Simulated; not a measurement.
# What r²SCAN and CCSD(T) cost for AlBSnSiH2

AlBSnSiH2 (SMILES [B]1=[SiH][Sn][AlH]1) has 6 atoms, and is taken here as neutral and with spin multiplicity 1. A run at the CCSD(T)/def2-SVP level (86 basis functions) finished in 4.8 s, on 1 thread of an Intel Xeon 6975P-C (Granite Rapids). Every run below took under ten seconds.

Neighbour distances include: Sn–Si 2.57 Å, Al–Sn 2.82 Å, B–Si 1.88 Å, Al–B 2.01 Å. Single points, run with an electronic-structure code. Settings: core potential. Each run used 1 thread of an Intel Xeon 6975P-C (Granite Rapids).
- MP2 (def2-TZVPP, 193 functions; 15 frozen orbitals): 6.3 s; energy −770.58279 hartree, correlation energy −0.60165 hartree
- CCSD(T) (def2-SVP, 86 functions; 15 frozen orbitals): 4.8 s; energy −770.15793 hartree, correlation energy −0.39443 hartree

No ratio is drawn from the two times, since the runs differ in settings.

Another geometry was used too. Neighbour distances include: Sn–Si 2.49 Å, Al–Sn 2.67 Å, B–Si 1.85 Å, Al–B 2.00 Å. Single point, run with an electronic-structure code. Settings: def2-SVP (86 functions); no search from other starts; core potential. r²SCAN-D4 took 2.2 s on 1 thread of an Intel Xeon 6975P-C (Granite Rapids). Result: energy −772.02452 hartree, HOMO–LUMO gap 2.26 eV.

The CCSD(T)/def2-SVP run was launched with `dft run input.yaml --threads 1 --pin off --max-ram 2610MiB --events-out events.jsonl --progress --plain --runs-dir runs`.

Times are wall-clock times, each measured once on a shared host, where other jobs can slow it. The program was a development build of December 2026, and later builds may differ in speed. Unless noted, its times include a search for a lower state from other starts. The results hold for the settings shown, and need not be converged.
